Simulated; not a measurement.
# Timings for C2H4F2Ge: PBE, CCSD(T) and more

C2H4F2Ge (SMILES FC(F)=[CH][GeH3]) has 9 atoms, and is taken here as neutral and with spin multiplicity 1. A run at the CCSD(T)/def2-TZVPP level (228 basis functions) finished in 5.0 min, on 4 threads of an Arm Neoverse N1.

Neighbour distances include: Ge–C 1.94 Å, C–F 1.31 to 1.32 Å, C–C 1.32 Å, Ge–H 1.53 to 1.54 Å. Single points, run with an electronic-structure code. Each run used 4 threads of an Arm Neoverse N1.

| Method | Basis | Energy (hartree) | Correlation energy (hartree) | HOMO–LUMO gap (eV) | Dipole (D) | Wall time | Notes |
| --- | --- | --- | --- | --- | --- | --- | --- |
| PBE-D4 | def2-TZVPP (228 functions) | −2354.78915 | – | 5.43 | 0.81 | 3.7 s | also forces |
| r²SCAN-D4 | def2-TZVPP (228 functions) | −2355.25553 | – | 5.90 | 0.86 | 7.5 s | also forces |
| PBE0-D4 | def2-TZVPP (228 functions) | −2354.84828 | – | 7.66 | – | 4.7 s |  |
| ωB97M-V | def2-TZVPP (228 functions) | −2355.18841 | – | 11.97 | 0.97 | 17 s | also forces |
| ωB97X-V | def2-TZVPP (228 functions) | −2355.11056 | – | 12.21 | – | 12 s |  |
| B2PLYP | def2-TZVPP (228 functions) | −2354.84421 | – | – | – | 8.5 s | 13 frozen orbitals |
| MP2 | def2-QZVPP (437 functions) | −2353.84742 | −1.40227 | – | – | 37 s | 13 frozen orbitals |
| CCSD(T) | def2-TZVPP (228 functions) | −2353.52316 | −1.13207 | – | – | 5.0 min | 13 frozen orbitals |

On like hardware and at like settings, r²SCAN-D4/def2-TZVPP took about 2.1 times as long as PBE-D4/def2-TZVPP, and ωB97M-V/def2-TZVPP about 4.7 times. No ratio to PBE-D4/def2-TZVPP is drawn for the other higher levels, since the runs differ in settings.

The CCSD(T)/def2-TZVPP run was launched with `dft run in.yaml --threads 4 --pin off --events-out ev --progress --plain --max-ram 10444MiB`.

Each time is the wall time of a single run on a host shared with other jobs, which makes it rough. The program was a development build of December 2026, and later builds may differ in speed. Unless noted, its times include a search for a lower state from other starts. Results belong to these settings; their convergence is not shown here.
